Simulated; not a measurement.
The cost of calculations on Al2F6

Al2F6 has 8 atoms, and is taken here with a charge of −1 and with spin multiplicity 2. A run at the B3LYP-D4/pcseg-2 level (248 basis functions) took 8.0 s, on 4 threads of an Arm Neoverse V2. Every run below took under ten seconds.

Neighbour distances: Al–Al 2.77 Å, Al–F 1.64 to 1.81 Å. Single point, computed with an electronic-structure code. Settings: def2-SVPD (186 functions); unrestricted; no search from other starts. PBE0 took 4.5 s on 2 threads of an Intel Xeon Platinum 8581C (Emerald Rapids). Result: energy −1083.07368 hartree.

Another geometry was used too. Neighbour distances: Al–Al 2.74 Å, Al–F 1.63 to 1.80 Å. Single point with forces, computed with an electronic-structure code. Settings: pcseg-2 (248 functions); unrestricted; density fitting. B3LYP-D4 took 8.0 s on 4 threads of an Arm Neoverse V2. Result: energy −1084.80037 hartree.

The B3LYP-D4/pcseg-2 run was launched with:
    dft run in.yaml --threads 4 --pin off --events-out ev --progress --plain --max-ram 11315MiB

Each time is the wall time of a single run on a host shared with other jobs, which makes it rough. The times of the program are those of a development build of December 2026. Unless noted, its times include a search for a lower state from other starts. Results belong to these settings; their convergence is not shown here.
